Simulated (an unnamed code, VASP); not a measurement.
# MoTl2O4 at 2 levels of theory: results, times and hardware

The system is a crystal of composition MoTl2O4. A relaxation of cell and atoms at the r²SCAN+rVV10 level (7 atoms, 4×4×8 k mesh) finished in 70 min in VASP, with 1 MPI rank on an Intel Xeon (Emerald Rapids).

Starting cell: 7 atoms, space group P4/mmm, edges of 6.304, 6.304 and 3.161 Å, angles of 90°, 17.95 Å³ per atom. Relaxation of cell and atoms, computed with VASP 6.6.1. Settings: plane waves to 660 eV with PAW (Mo_sv, O, Tl_d); a 4×4×8 k mesh; no spin polarisation. r²SCAN+rVV10 took 70 min with 1 MPI rank on an Intel Xeon (Emerald Rapids). Result: relaxed volume 18.19 Å³/atom, no gap.

The time of r²SCAN+rVV10 includes a first relaxation with PBE, which took 33 min.

Starting cell: 7 atoms, space group P4/mmm, edges of 5.882, 5.882 and 3.414 Å, angles of 90°, 16.87 Å³ per atom. Relaxation of cell and atoms, run with the unnamed code. Settings: plane waves to 420 eV with PAW; a 4×4×6 k mesh; no spin polarisation; PBEsol. Result: relaxed volume 17.95 Å³/atom, no gap.

Each step of the r²SCAN+rVV10 run was launched with `mpirun -np 1 vasp_std > vasp.out`.

Each time is the wall time of a single run on a host shared with other jobs, which makes it rough. The results hold for the settings shown, and need not be converged.
